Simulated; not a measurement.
# GaN at 2 levels of theory: results, times and hardware

The system is a periodic cell of composition GaN. A run at the HSE06 level (48 atoms, 1×1×2 shifted k mesh) needed 20 s, on one NVIDIA H100 GPU and 5 threads of an AMD EPYC 7R13 (Zen 3). Every run below took under a minute.

Cell: 48 atoms, space group P6_3mc, edges of 11.150, 11.150 and 5.244 Å, angles of 90°, 90° and 120°, 11.76 Å³ per atom. Single points with forces, run with an electronic-structure code. Settings: plane waves to 420 eV with PAW (an earlier set); a 1×1×2 shifted k mesh; no spin polarisation. Hardware for each run: one NVIDIA H100 GPU and 5 threads of an AMD EPYC 7R13 (Zen 3).

| Method | Gap (eV) | Largest force (eV/Å) | Wall time |
| --- | --- | --- | --- |
| PBE | 3.19 | 0.011 | 5.9 s |
| HSE06 | 4.45 | 0.018 | 20 s |

No ratio is drawn from the two times, since the runs differ in settings. From PBE to HSE06 the gap goes from 3.19 to 4.45 eV.

Each time is the wall time of a single run on a host shared with other jobs, which makes it rough. Other jobs may have used the GPU too. The program was a development build of December 2026, and later builds may differ in speed. Gaps are read on the k mesh, which can miss the band edges. Results belong to these settings; their convergence is not shown here.
